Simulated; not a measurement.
What PBE and B3LYP cost for Al2Te2

Al2Te2 has 4 atoms, and is taken here as neutral and with spin multiplicity 3, which need not be its ground state. A run at the B3LYP-D4/def2-TZVP level (174 basis functions) took 5.0 s, on 4 threads of an Arm Neoverse V1, building on an earlier run.

Neighbour distances: Al–Te 2.63 Å. Single points, computed with an electronic-structure code. Settings: def2-TZVP (174 functions); unrestricted; no search from other starts; core potential; started from an earlier run. Each one ran with 4 threads of an Arm Neoverse V1.

Method     Energy (hartree)  Wall time
LDA        −1018.17145       1.5 s
PBE-D4     −1020.75689       3.1 s
r²SCAN-D4  −1021.18944       7.5 s
B3LYP-D4   −1021.24828       5.0 s
PBE0-D4    −1020.83370       5.0 s

No ratio to PBE-D4 is drawn for r²SCAN-D4, B3LYP-D4 or PBE0-D4, because of a start from an earlier run.

The B3LYP-D4 run was launched with:
    dft run in.yaml --threads 4 --pin off --events-out ev --progress --plain --max-ram 4787MiB

Each time is the wall time of a single run on a host shared with other jobs, which makes it rough. The times of the program are those of a development build of December 2026. The results hold for the settings shown, and need not be converged.
